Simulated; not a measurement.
# How long does CCSD(T) take for LiSn2?

LiSn2 has 3 atoms, and is taken here with a charge of +1 and with spin multiplicity 1. A run at the CCSD(T)/def2-TZVPP level (119 basis functions) needed 25 s, on 4 threads of an Arm Neoverse V1, building on an earlier run.

Neighbour distances: Sn–Sn 2.62 Å, Li–Sn 2.83 Å. Single points, run with an electronic-structure code. Settings: core potential. Hardware for each run: 4 threads of an Arm Neoverse V1.

| Method | Basis | Energy (hartree) | Correlation energy (hartree) | HOMO–LUMO gap (eV) | Wall time | Notes |
| --- | --- | --- | --- | --- | --- | --- |
| PBE-D4 | def2-TZVP (114 functions) | −435.87079 | – | – | 2.6 s | no search from other starts; started from an earlier run |
| r²SCAN-D4 | def2-TZVP (114 functions) | −436.04071 | – | – | 11 s | no search from other starts; started from an earlier run |
| PBE0-D4 | def2-TZVP (114 functions) | −435.88617 | – | 1.10 | 4.4 s |  |
| CCSD(T) | def2-TZVPP (119 functions) | −434.58539 | −0.63828 | – | 25 s | 8 frozen orbitals; no search from other starts; started from an earlier run |

No ratio to PBE-D4/def2-TZVP is drawn for r²SCAN-D4/def2-TZVP, PBE0-D4/def2-TZVP or CCSD(T)/def2-TZVPP, because of different settings or a start from an earlier run.

The CCSD(T)/def2-TZVPP run was launched with `dft run in.yaml --threads 4 --pin off --events-out ev --progress --plain --max-ram 3916MiB`.

Each time is the wall time of a single run on a shared host, where other jobs can slow it. The program was a development build of December 2026, and later builds may differ in speed. Unless noted, its times include a search for a lower state from other starts. The results hold for the settings shown, and need not be converged.
